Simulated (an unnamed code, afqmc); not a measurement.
# How long does full CI take for AlGeF?

AlGeF has 3 atoms, and is taken here as neutral and with spin multiplicity 3, which need not be its ground state. A run at the full CI/STO-3G level (32 basis functions) needed 3.4 s in the unnamed code, on 1 thread of an Arm Neoverse N1.

Neighbour distances: Al–Ge 2.41 Å, Al–F 1.65 Å. The geometry need not be a minimum. Single points, computed with the unnamed code.

| Method | Basis | Energy (hartree) | Correlation energy (hartree) | Wall time | Hardware | Notes |
| --- | --- | --- | --- | --- | --- | --- |
| PBE | cc-pVDZ (59 functions) | −2418.72826 | – | 1.3 s | 1 thread, Intel Xeon Platinum 8488C (Sapphire Rapids) | unrestricted |
| revPBE | cc-pVDZ (59 functions) | −2419.02673 | – | 1.4 s | 1 thread, Intel Xeon Platinum 8488C (Sapphire Rapids) | unrestricted |
| r²SCAN | cc-pVDZ (59 functions) | −2419.19046 | – | 3.7 s | 1 thread, Intel Xeon Platinum 8488C (Sapphire Rapids) | unrestricted |
| HF | cc-pVDZ (59 functions) | −2416.73630 | – | 2.2 s | 1 thread, Intel Xeon Platinum 8488C (Sapphire Rapids) | unrestricted |
| B3LYP | cc-pVDZ (59 functions) | −2419.33452 | – | 2.1 s | 1 thread, Intel Xeon Platinum 8488C (Sapphire Rapids) | unrestricted |
| PBE0 | cc-pVDZ (59 functions) | −2418.79998 | – | 2.2 s | 1 thread, Intel Xeon Platinum 8488C (Sapphire Rapids) | unrestricted |
| ωB97M-V | cc-pVDZ (59 functions) | −2419.12067 | – | 7.5 s | 1 thread, Intel Xeon Platinum 8488C (Sapphire Rapids) | unrestricted |
| B2PLYP | cc-pVDZ (59 functions) | −2418.66405 | – | 4.1 s | 1 thread, Intel Xeon Platinum 8488C (Sapphire Rapids) | 20 frozen orbitals; unrestricted |
| MP2 | cc-pVDZ (59 functions) | −2417.02825 | −0.29195 | 1.2 s | 1 thread, Intel Xeon Platinum 8488C (Sapphire Rapids) | 20 frozen orbitals; unrestricted |
| RPA@PBE | cc-pVDZ (59 functions) | −2417.17960 | −0.47919 | 2.9 s | 1 thread, Intel Xeon Platinum 8488C (Sapphire Rapids) | 20 frozen orbitals; unrestricted |
| SC-NEVPT2(6,7) | cc-pVDZ (59 functions) | −2417.03673 | – | 14 s | 1 thread, Arm Neoverse N1 | frozen core; restricted open-shell; no search from other starts; also forces |
| BCCD | cc-pVDZ (59 functions) | −2417.04900 | −0.31271 | 7.0 s | 1 thread, Intel Xeon Platinum 8488C (Sapphire Rapids) | 20 frozen orbitals; unrestricted |
| CCSD(T) | cc-pVDZ (59 functions) | −2417.05828 | −0.32198 | 4.4 s | 1 thread, Intel Xeon Platinum 8488C (Sapphire Rapids) | 20 frozen orbitals; unrestricted |
| CCSDT | STO-3G (32 functions) | −2388.81877 | −0.08681 | 63 s | 1 thread, Intel Xeon Platinum 8488C (Sapphire Rapids) | no frozen orbitals; unrestricted |
| CCSDT(Q) | cc-pVDZ (59 functions) | −2417.06051 | −0.32420 | 48 s | 1 thread, Intel Xeon Platinum 8488C (Sapphire Rapids) | 20 frozen orbitals; unrestricted |
| full CI | STO-3G (32 functions) | −2388.81118 | – | 3.4 s | 1 thread, Arm Neoverse N1 | 20 frozen orbitals; restricted open-shell |

No ratio to PBE/cc-pVDZ is drawn for the higher levels, because of different hardware or settings or searches for a lower state. CCSDT(Q)/cc-pVDZ lies 2.23 millihartree below CCSD(T)/cc-pVDZ.

The geometry is the same as above. Single point, computed with afqmc (an in-house AFQMC program). Settings: cc-pVDZ (59 functions); unrestricted; 14 correlated electrons; integrals made beforehand. AFQMC/HF (phaseless, with the HF trial state; statistical error 2.89 millihartree) result: energy −2417.06709 hartree.

The full CI/STO-3G run was launched with `dft run in.yaml --threads 1 --pin off --events-out ev --progress --plain --max-ram 2393MiB`.

Each time is the wall time of a single run on a host shared with other jobs, which makes it rough. The times of the unnamed code are those of a development build of December 2026. Unless noted, its times include a search for a lower state from other starts. The results hold for the settings shown, and need not be converged.
